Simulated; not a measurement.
# TiSi4H12O4: results and run times by method

TiSi4H12O4 (SMILES [SiH3][O][Ti]([O][SiH3])([O][SiH3])[O][SiH3]) has 21 atoms, and is taken here as neutral and with spin multiplicity 1. A run at the CCSD(T)/def2-TZVPP level (524 basis functions) took 51 s, on one NVIDIA H100 GPU and 4 threads of an AMD EPYC 7R13 (Zen 3). Every run below took under a minute.

Neighbour distances: Ti–O 1.79 Å, Si–O 1.64 Å, Si–H 1.49 Å. Single points, computed with an electronic-structure code. Each one ran with one NVIDIA H100 GPU and 4 threads of an AMD EPYC 7R13 (Zen 3).

| Method | Basis | Energy (hartree) | Correlation energy (hartree) | HOMO–LUMO gap (eV) | Wall time | Notes |
| --- | --- | --- | --- | --- | --- | --- |
| BLYP-D4 | def2-TZVPP (524 functions) | −2316.13719 | – | 4.71 | 2.0 s |  |
| revPBE-D4 | def2-TZVPP (524 functions) | −2315.71964 | – | 4.73 | 1.9 s |  |
| B97M-V | def2-TZVPP (524 functions) | −2315.52878 | – | 5.14 | 3.4 s |  |
| r²SCAN-D4 | def2-TZVPP (524 functions) | −2315.85594 | – | 5.11 | 3.0 s | also forces |
| HSE06-D4 | def2-TZVPP (524 functions) | −2315.05505 | – | 6.31 | 2.7 s |  |
| PBE0-D4 | def2-TZVPP (524 functions) | −2315.10510 | – | 7.09 | 2.4 s |  |
| r²SCAN0-D4 | def2-TZVPP (524 functions) | −2315.75345 | – | 7.40 | 2.9 s |  |
| PBE-QIDH | def2-TZVPP (524 functions) | −2314.60623 | – | – | 3.8 s | 29 frozen orbitals |
| MP2 | def2-QZVPP (961 functions) | −2313.26206 | −2.01404 | – | 6.5 s | 29 frozen orbitals |
| RPA@PBE | def2-TZVPP (524 functions) | −2314.07858 | −3.10030 | – | 4.8 s | 29 frozen orbitals |
| CCSD(T) | def2-TZVPP (524 functions) | −2313.20390 | −2.02435 | – | 51 s | 29 frozen orbitals |

No ratio to BLYP-D4/def2-TZVPP is drawn for the higher levels, because of different settings or a GPU on a shared host.

The CCSD(T)/def2-TZVPP run was launched with `dft run in.yaml --threads 4 --pin off --events-out ev --progress --plain --max-ram 46080MiB --backend cuda --devices 0, --max-vram 37GiB`.

Each time is the wall time of a single run on a host shared with other jobs, which makes it rough. Other jobs may have used the GPU too. The times of the program are those of a development build of December 2026. Unless noted, its times include a search for a lower state from other starts. Results belong to these settings; their convergence is not shown here.
